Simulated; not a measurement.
# La35CO54 at 3 levels of theory: results, times and hardware

The system is a supercell of composition La35CO54 with a charge of +1 per cell. A run at the HSE06 level (90 atoms, 1×1×1 k mesh) needed 3.3 min, on 8 threads of an Intel Xeon 6975P-C (Granite Rapids), building on an earlier run. Every run below took under five minutes.

Cell: 90 atoms, edges of 11.822, 11.822 and 12.376 Å, angles of 90°, 90° and 120°, 16.64 Å³ per atom. Single points with forces, run with an electronic-structure code. Settings: a 1×1×1 k mesh; no spin polarisation. Hardware for each run: 8 threads of an Intel Xeon 6975P-C (Granite Rapids).
- PBE (plane waves to 420 eV with PAW (an earlier set); started from an earlier run): 4.0 s; gap 3.67 eV, largest force 0.003 eV/Å
- r²SCAN (plane waves to 500 eV with PAW (an earlier set)): 17 s; gap 4.05 eV, largest force 0.511 eV/Å
- HSE06 (plane waves to 420 eV with PAW (an earlier set); started from an earlier run; also populations and analysis of states): 3.3 min; gap 5.14 eV, largest force 0.996 eV/Å

No ratio to PBE is drawn for r²SCAN or HSE06, since the runs differ in settings. From PBE to HSE06 the gap goes from 3.67 to 5.14 eV.

The HSE06 run was launched with `dft run input.yaml --threads 8 --pin off --max-ram 19783MiB --backend cpu --events-out ev --progress --plain --runs-dir out`.

Each time is the wall time of a single run on a shared host, where other jobs can slow it. The times of the program are those of a development build of December 2026. Gaps lie between the cell's highest filled and lowest empty level on the k mesh. Results belong to these settings; their convergence is not shown here.
